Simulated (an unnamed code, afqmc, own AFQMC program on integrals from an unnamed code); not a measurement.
# The cost of calculations on YCl2

YCl2 has 3 atoms, and is taken here as neutral and with spin multiplicity 4, which need not be its ground state. A run at the AFQMC/CISD/def2-TZVP level (114 basis functions) finished in afqmc, on one NVIDIA H100 GPU and 2 threads of an AMD EPYC 7R13 (Zen 3), building on an earlier run.

Neighbour distances: Y–Cl 2.65 Å. Single points, computed with the unnamed code. Settings: def2-TZVP (114 functions); unrestricted; core potential. Hardware for each run: 1 thread of an AMD EPYC 7R13 (Zen 3).

| Method | Energy (hartree) | Wall time | Notes |
| --- | --- | --- | --- |
| PBE | −958.35435 | 32 s |  |
| r²SCAN | −958.68438 | 91 s |  |
| B3LYP | −958.76726 | 43 s |  |
| PBE0 | −958.40997 | 18 s |  |
| ωB97M-V | −958.59452 | 69 s |  |
| B2PLYP | −958.31626 | 31 s | 14 frozen orbitals |

No ratio to PBE is drawn for the higher levels, because of searches for a lower state.

The geometry is the same as above. Single point, computed with afqmc (an in-house AFQMC program). Settings: def2-TZVP (114 functions); unrestricted; 17 correlated electrons; integrals made beforehand. AFQMC/CISD (phaseless, with the CISD trial state; statistical error 0.31 millihartree) result: energy −957.36779 hartree.

Neighbour distances at the start: Y–Cl 2.44 to 2.45 Å. Geometry optimisation, computed with the unnamed code. Settings: def2-SVP (67 functions); unrestricted; core potential. PBE0 took 71 s on one NVIDIA H100 GPU and 1 thread of an AMD EPYC 7R13 (Zen 3). Result: energy −958.08854 hartree, dipole 2.95 D.

The AFQMC/CISD/def2-TZVP run was launched with `afqmc ham --method phaseless --trial cisd --walkers 1500 --populations 20 --least-time 60 --time-step 0.005 --steps-per-block 50 --equilibration-blocks 40 --max-blocks 4000 --target-error 0.00024 --factor-cut 1e-05 --start spin_pure --seed 9512 --release-times 0.24,0.51,0.99,1.5 --release-step 0.03 --release-every 4 --taylor-order 6`.

Each time is the wall time of a single run on a shared host, where other jobs can slow it. Other jobs may have used the GPU too. The times of the unnamed code are those of a development build of December 2026. Unless noted, its times include a search for a lower state from other starts. The results hold for the settings shown, and need not be converged.
